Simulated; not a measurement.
C2H2OTe at 6 levels of theory: results, times and hardware

C2H2OTe has 6 atoms, and is taken here as neutral and with spin multiplicity 1. A run at the CCSD(T)/def2-TZVPP level (171 basis functions) needed 75 s, on 2 threads of an Arm Neoverse V2. Every run below took under five minutes.

Neighbour distances include: Te–O 2.42 Å, C–O 1.32 Å, C–C 1.26 Å, Te–H 1.66 Å. Single points, run with an electronic-structure code. Settings: def2-TZVPP (171 functions); core potential. Each one ran with 2 threads of an Arm Neoverse V2.

Method     Energy (hartree)  Correlation energy (hartree)  HOMO–LUMO gap (eV)  Wall time  Notes
PBE-D4     −420.30738        –                             –                   3.1 s
r²SCAN-D4  −420.49595        –                             –                   5.5 s
B3LYP-D4   −420.57316        –                             –                   2.2 s
PBE0-D4    −420.30187        –                             1.97                2.1 s
ωB97M-V    −420.37419        –                             –                   8.5 s
CCSD(T)    −419.59338        −1.06085                      –                   75 s       7 frozen orbitals

At the same numerical settings on the same kind of machine, r²SCAN-D4 took about 1.8 times as long as PBE-D4, ωB97M-V about 2.8 times and CCSD(T) about 25 times. The T1 diagnostic reaches 0.046, so coupled cluster is less dependable here than usual.

The CCSD(T) run was launched with:
    dft run in.yaml --threads 2 --pin off --events-out ev --progress --plain --max-ram 4352MiB

Each time is the wall time of a single run on a host shared with other jobs, which makes it rough. The program was a development build of December 2026, and later builds may differ in speed. Unless noted, its times include a search for a lower state from other starts. Results belong to these settings; their convergence is not shown here.
